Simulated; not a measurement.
# The cost of calculations on CH5FSiTe

CH5FSiTe (SMILES C[SiH2][Te]F) has 9 atoms, and is taken here as neutral and with spin multiplicity 1. A run at the r²SCAN-D4/def2-SVP level (97 basis functions) finished in 4.5 s, on 2 threads of an Intel Xeon at 2.5 GHz (Skylake/Cascade Lake). Every run below took under ten seconds.

Neighbour distances include: Si–Te 2.51 Å, Te–F 2.02 Å, Si–C 1.90 Å, Si–H 1.46 Å. Single points, computed with an electronic-structure code. Each one ran with 2 threads of an Intel Xeon at 2.5 GHz (Skylake/Cascade Lake).
- r²SCAN-D4 (def2-SVP, 97 functions; no search from other starts; core potential): 4.5 s; energy −698.28252 hartree
- HF (STO-3G, 51 functions): 1.8 s; energy −6971.09726 hartree

No ratio is drawn from the two times, since the runs differ in settings.

The r²SCAN-D4/def2-SVP run was launched with `dft run input.yaml --threads 2 --pin off --max-ram 4350MiB --events-out events.jsonl --progress --plain --runs-dir runs`.

Times are wall-clock times, each measured once on a shared host, where other jobs can slow it. The program was a development build of December 2026, and later builds may differ in speed. Unless noted, its times include a search for a lower state from other starts. Results belong to these settings; their convergence is not shown here.
